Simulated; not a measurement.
# HfH2OCl2F2: results and run times by method

HfH2OCl2F2 has 8 atoms, and is taken here as neutral and with spin multiplicity 1. A geometry optimisation at the B3LYP-D4/def2-SVP level (120 basis functions) finished in 27 s, on 4 threads of an Arm Neoverse V1. Every run below took under a minute.

Neighbour distances at the start: Hf–Cl 2.36 to 2.48 Å, Hf–F 1.89 to 1.90 Å, O–H 0.97 to 0.99 Å. No bond of normal length joins HfCl2F2 and H2O, which come within 2.57 Å. Geometry optimisation, computed with an electronic-structure code. Settings: def2-SVP (120 functions); core potential. B3LYP-D4 took 27 s on 4 threads of an Arm Neoverse V1. Result: energy −1244.44909 hartree, dipole 5.22 D.

Neighbour distances at the start: Hf–Cl 2.35 to 2.36 Å, Hf–F 1.90 to 1.96 Å, O–H 0.97 to 0.99 Å. No bond of normal length joins HfCl2F2 and H2O, which come within 2.12 Å. Geometry optimisation, computed with an electronic-structure code. Settings: def2-SVP (120 functions); core potential. PBE took 24 s on 2 threads of an Intel Xeon 6975P-C (Granite Rapids). Result: energy −1243.76841 hartree, dipole 4.98 D.

The B3LYP-D4 run was launched with `dft run input.yaml --threads 4 --pin off --max-ram 5120MiB --backend cpu --events-out ev --progress --plain --runs-dir out`.

Each time is the wall time of a single run on a shared host, where other jobs can slow it. The times of the program are those of a development build of December 2026. Unless noted, its times include a search for a lower state from other starts. The results hold for the settings shown, and need not be converged.
